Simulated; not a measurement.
# How long does PBE0 take for C3H9InTe?

C3H9InTe has 14 atoms, and is taken here as neutral and with spin multiplicity 3, which need not be its ground state. A run at the PBE0-D4/def2-TZVP level (247 basis functions) finished in 29 s, on 2 threads of an AMD EPYC 7R13 (Zen 3). Every run below took under a minute.

Neighbour distances: In–Te 2.74 Å, C–Te 2.20 Å, In–C 2.18 to 2.19 Å, C–H 1.10 to 1.11 Å. Single points, run with an electronic-structure code. Settings: def2-TZVP (247 functions); unrestricted; no search from other starts; core potential. Hardware for each run: 2 threads of an AMD EPYC 7R13 (Zen 3).
- PBE-D4 (started from an earlier run): 11 s; energy −577.67281 hartree
- r²SCAN-D4 (started from an earlier run): 21 s; energy −577.94232 hartree
- PBE0-D4: 29 s; energy −577.70693 hartree

No ratio to PBE-D4 is drawn for r²SCAN-D4 or PBE0-D4, because of different settings or a start from an earlier run.

The PBE0-D4 run was launched with `dft run in.yaml --threads 2 --pin off --events-out ev --progress --plain --max-ram 32768MiB --backend cpu`.

Each time is the wall time of a single run on a shared host, where other jobs can slow it. The times of the program are those of a development build of December 2026. The results hold for the settings shown, and need not be converged.
